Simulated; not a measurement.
# Timings for Co3Ga: PBE and r²SCAN

The system is a crystal of composition Co3Ga. A run at the r²SCAN level (4 atoms, 18×18×18 k mesh) finished in 4.6 min, on 4 threads of an AMD EPYC 7R43 (Zen 3). Every run below took under five minutes.

Cell: 4 atoms, space group I4/mmm, edges of 4.304 Å, angles of 129.7°, 129.7° and 73.9°, 11.51 Å³ per atom. Single points with forces, stress, bands on a path, DOS, Bader charges, populations and fields on a grid, computed with an electronic-structure code. Settings: an 18×18×18 k mesh; spin-polarised. Each one ran with 4 threads of an AMD EPYC 7R43 (Zen 3).
- PBE (plane waves to 420 eV with PAW; started from an earlier run): 1.8 min; no gap, pressure 0.0 GPa, net moment 3.84 μB
- r²SCAN (plane waves to 500 eV with PAW): 4.6 min; no gap, pressure 1.0 GPa, net moment 4.91 μB

No cost ratio is given, since the runs differ in settings.

The r²SCAN run was launched with `dft run input.yaml --threads 4 --pin off --max-ram 8192MiB --backend cpu --events-out ev --progress --plain --runs-dir out`.

Times are wall-clock times, each measured once on a shared host, where other jobs can slow it. The times of the program are those of a development build of December 2026. With spin, its times can include a search for a lower state. Some runs may not have reached the lowest state. The results hold for the settings shown, and need not be converged.
